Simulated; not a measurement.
# Cu3O4: results and run times by method

Cu3O4 has 7 atoms, and is taken here with a charge of −1 and with spin multiplicity 3, which need not be its ground state. A run at the PBE0-D4/def2-TZVPD level (304 basis functions) needed 59 s, on 4 threads of an Arm Neoverse V1. Every run below took under five minutes.

Neighbour distances: Cu–Cu 2.56 Å, Cu–O 1.79 to 1.88 Å, O–O 1.35 Å. Single points, computed with an electronic-structure code. Settings: def2-TZVPD (304 functions); unrestricted; no search from other starts. Hardware for each run: 4 threads of an Arm Neoverse V1.
- PBE-D4 (started from an earlier run): 18 s; energy −5221.68255 hartree
- PBE0-D4: 59 s; energy −5221.58430 hartree

No ratio is drawn from the two times, since the runs differ in settings.

The PBE0-D4 run was launched with `dft run in.yaml --threads 4 --pin off --events-out ev --progress --plain --max-ram 4787MiB`.

Each time is the wall time of a single run on a host shared with other jobs, which makes it rough. The times of the program are those of a development build of December 2026. Results belong to these settings; their convergence is not shown here.
